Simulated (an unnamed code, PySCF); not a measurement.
Timings for C3H5NOSSi: CCSD(T) and more

C3H5NOSSi (SMILES [SiH3]Oc1cscn1) has 12 atoms, and is taken here as neutral and with spin multiplicity 1. A run at the CCSD(T)/def2-SVP level (131 basis functions) took 15 s in the unnamed code, on 4 threads of an Arm Neoverse V1.

Neighbour distances include: Si–O 1.65 Å, C–S 1.72 to 1.73 Å, C–O 1.32 Å, C–N 1.28 to 1.36 Å. NMR calculations, computed with PySCF 2.14.0 (with in-house routines). Settings: density fitting.

Method  Basis                         Mean C shielding (ppm)  Mean H shielding (ppm)  HOMO–LUMO gap (eV)  Notes
KT2     pcSseg-1 (158 functions)      55.9                    25.73                   3.93
OPBE    aug-pcSseg-1 (241 functions)  55.0                    25.57                   3.91
PBE0    pcSseg-1 (158 functions)      46.1                    25.78                   5.82                also field gradients and fields on a grid

No ratio to KT2/pcSseg-1 is drawn for PBE0/pcSseg-1, since the runs differ in settings.

Another geometry was used too. Neighbour distances include: C–S 1.72 to 1.73 Å, Si–O 1.70 Å, C–O 1.34 Å, C–N 1.31 to 1.37 Å. Single points, computed with the unnamed code. Each one ran with 4 threads of an Arm Neoverse V1.

Method   Basis                       Energy (hartree)  Correlation energy (hartree)  Wall time  Notes
MP2      def2-TZVPP (309 functions)  −933.62660        −1.20057                      7.8 s      15 frozen orbitals
CCSD(T)  def2-SVP (131 functions)    −932.93997        −1.04735                      15 s       15 frozen orbitals

No ratio is drawn from the two times, since the runs differ in settings.

Another geometry was used too. Neighbour distances include: C–S 1.72 to 1.73 Å, Si–O 1.65 Å, C–O 1.32 Å, C–N 1.28 to 1.36 Å. Single point, run with the unnamed code. Settings: def2-SVP (131 functions); no search from other starts. r²SCAN-D4 took 1.9 s on 4 threads of an Arm Neoverse V1. Result: energy −934.41595 hartree.

The CCSD(T)/def2-SVP run was launched with:
    dft run input.yaml --threads 4 --pin off --max-ram 7830MiB --events-out events.jsonl --progress --plain --runs-dir runs

Times are wall-clock times, each measured once on a host shared with other jobs, which makes it rough. The times of the unnamed code are those of a development build of December 2026. Unless noted, its times include a search for a lower state from other starts. The results hold for the settings shown, and need not be converged.
